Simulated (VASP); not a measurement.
Timings for PmTe: PBE, r²SCAN and more

The system is a crystal of composition PmTe. A run at the r²SCAN+U level (2 atoms, 5×5×5 k mesh) needed 3.9 min in VASP, with 1 MPI rank on an Intel Xeon. Every run below took under five minutes.

Cell: 2 atoms, space group P-6m2, edges of 4.181, 4.181 and 4.081 Å, angles of 90°, 90° and 120°, 30.89 Å³ per atom. Single points with forces, stress and populations, run with VASP 6.6.1. Settings: spin-polarised.

Method    Basis                 k mesh  Gap (eV)  Pressure (GPa)  Net moment (μB)  Wall time  Hardware                                         Notes
LDA+U     PAW (Pm, Te), 520 eV  5×5×5   none      3.7             4.98             3.2 min    1 MPI rank, Intel Xeon 6975P-C (Granite Rapids)  U = 5 eV on Pm
PBE       PAW (Pm, Te), 600 eV  7×7×7   none      5.1             4.97             2.1 min    1 MPI rank, Intel Xeon
r²SCAN+U  PAW (Pm, Te), 800 eV  5×5×5   none      3.2             4.95             3.9 min    1 MPI rank, Intel Xeon                           U = 4 eV on Pm

No ratio to PBE is drawn for r²SCAN+U, since the runs differ in settings. The time of r²SCAN+U includes a first step with PBE, which took 83 s.

Each step of the r²SCAN+U run was launched with:
    mpirun -np 1 vasp_std > vasp.out

Each time is the wall time of a single run on a host shared with other jobs, which makes it rough. Some runs may not have reached the lowest state. Results belong to these settings; their convergence is not shown here.
